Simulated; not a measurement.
# The cost of calculations on C2H12N2Si2

C2H12N2Si2 (SMILES CN(C)[SiH2][SiH2]N) has 18 atoms, and is taken here as neutral and with spin multiplicity 1. A run at the r²SCAN-D4/def2-SVP level (152 basis functions) finished in 2.0 s, on 4 threads of an Arm Neoverse V2. Every run below took under ten seconds.

Neighbour distances include: Si–Si 2.29 Å, Si–N 1.72 to 1.73 Å, C–N 1.44 Å, Si–H 1.47 to 1.48 Å. Single points, run with an electronic-structure code. Each run used 4 threads of an Arm Neoverse V2.

| Method | Basis | Energy (hartree) | Wall time | Notes |
| --- | --- | --- | --- | --- |
| r²SCAN-D4 | def2-SVP (152 functions) | −771.44720 | 2.0 s | no search from other starts |
| HF | STO-3G (50 functions) | −760.51956 | 0.20 s |  |

No ratio is drawn from the two times, since the runs differ in settings.

The r²SCAN-D4/def2-SVP run was launched with `dft run input.yaml --threads 4 --pin off --max-ram 7830MiB --events-out events.jsonl --progress --plain --runs-dir runs`.

Times are wall-clock times, each measured once on a host shared with other jobs, which makes it rough. The program was a development build of December 2026, and later builds may differ in speed. Unless noted, its times include a search for a lower state from other starts. The results hold for the settings shown, and need not be converged.
